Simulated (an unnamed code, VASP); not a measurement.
# SiAsP3 at 2 levels of theory: results, times and hardware

The system is a periodic cell of composition SiAsP3. A relaxation of cell and atoms at the r²SCAN+rVV10 level (10 atoms, 6×4×4 k mesh) needed 2.8 h in VASP, with 1 MPI rank on an Intel Xeon.

Starting cell: 10 atoms, space group P-1, edges of 6.006, 6.104 and 6.512 Å, angles of 91.1°, 117.5° and 119.2°, 17.53 Å³ per atom. Relaxation of cell and atoms, computed with VASP 6.6.1. Settings: plane waves to 600 eV with PAW (As, P, Si); a 6×4×4 k mesh; no spin polarisation. r²SCAN+rVV10 took 2.8 h with 1 MPI rank on an Intel Xeon. Result: relaxed volume 17.64 Å³/atom, no gap.

The time of r²SCAN+rVV10 includes a first step with PBE, which took 3.3 min.

Starting cell: 10 atoms, edges of 6.820, 6.820 and 7.445 Å, angles of 90.4°, 116.8° and 119.3°, 25.78 Å³ per atom. Relaxation of cell and atoms, run with the unnamed code. Further output: fields on a grid. Settings: plane waves to 420 eV with PAW; a 4×4×4 k mesh; no spin polarisation; PBEsol. Result: relaxed volume 17.53 Å³/atom, no gap.

Each step of the r²SCAN+rVV10 run was launched with `mpirun -np 1 vasp_std > vasp.out`.

Each time is the wall time of a single run on a shared host, where other jobs can slow it. The results hold for the settings shown, and need not be converged.
